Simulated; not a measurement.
# What PBE and RPA@PBE cost for Mg4Se5

Mg4Se5 has 9 atoms, and is taken here as neutral and with spin multiplicity 1. A run at the RPA@PBE/def2-SVP level (232 basis functions) needed 11 s, on 4 threads of an Intel Xeon at 2.6 GHz, building on an earlier run. Every run below took under a minute.

Neighbour distances: Se–Se 2.45 to 2.96 Å, Mg–Se 2.52 to 2.87 Å, Mg–Mg 2.80 to 3.52 Å. Single points, computed with an electronic-structure code. Settings: no search from other starts; started from an earlier run. Each one ran with 4 threads of an Intel Xeon at 2.6 GHz.

| Method | Basis | Energy (hartree) | Correlation energy (hartree) | HOMO–LUMO gap (eV) | Wall time | Notes |
| --- | --- | --- | --- | --- | --- | --- |
| PBE-D4 | def2-SVP (232 functions) | −12804.43600 | – | 1.65 | 5.0 s |  |
| r²SCAN-D4 | def2-TZVP (368 functions) | −12808.30236 | – | 1.88 | 20 s |  |
| PBE0-D4 | def2-SVP (232 functions) | −12804.88057 | – | 2.92 | 11 s |  |
| MP2 | def2-SVP (232 functions) | −12797.54469 | −1.34175 | – | 14 s | 49 frozen orbitals |
| RPA@PBE | def2-SVP (232 functions) | −12798.05375 | −1.96033 | – | 11 s | 49 frozen orbitals |

No ratio to PBE-D4/def2-SVP is drawn for the higher levels, because of different settings or a start from an earlier run.

The RPA@PBE/def2-SVP run was launched with `dft run in.yaml --threads 4 --pin off --events-out ev --progress --plain --max-ram 6963MiB`.

Times are wall-clock times, each measured once on a host shared with other jobs, which makes it rough. The program was a development build of December 2026, and later builds may differ in speed. Results belong to these settings; their convergence is not shown here.
